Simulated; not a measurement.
# The cost of calculations on GePH6O

GePH6O (SMILES [OH2+][GeH2][PH2]) has 9 atoms, and is taken here with a charge of +1 and with spin multiplicity 1. A run at the CCSD(T)/def2-TZVP level (152 basis functions) took 32 s, on 2 threads of an AMD EPYC 7R43 (Zen 3).

Neighbour distances include: Ge–P 2.30 Å, Ge–O 2.19 Å, Ge–H 1.52 to 1.53 Å, P–H 1.40 Å. Single points, computed with an electronic-structure code. Each run used 2 threads of an AMD EPYC 7R43 (Zen 3).

| Method | Basis | Energy (hartree) | HOMO–LUMO gap (eV) | Wall time | Notes |
| --- | --- | --- | --- | --- | --- |
| r²SCAN-D4 | def2-SVP (94 functions) | −2496.42469 | 4.89 | 2.0 s | no search from other starts |
| HF | STO-3G (38 functions) | −2465.84972 | – | 0.27 s |  |

No cost ratio is given, since the runs differ in settings.

Another geometry was used too. Neighbour distances include: Ge–P 2.29 Å, Ge–O 2.02 Å, Ge–H 1.52 to 1.53 Å, P–H 1.43 Å. Single point, computed with an electronic-structure code. Settings: def2-TZVP (152 functions). CCSD(T) (15 frozen orbitals) took 32 s on 2 threads of an AMD EPYC 7R43 (Zen 3). Result: energy −2494.97211 hartree, correlation energy −0.69621 hartree.

The CCSD(T)/def2-TZVP run was launched with `dft run input.yaml --threads 2 --pin off --max-ram 4350MiB --events-out events.jsonl --progress --plain --runs-dir runs`.

Times are wall-clock times, each measured once on a shared host, where other jobs can slow it. The program was a development build of December 2026, and later builds may differ in speed. Unless noted, its times include a search for a lower state from other starts. Results belong to these settings; their convergence is not shown here.
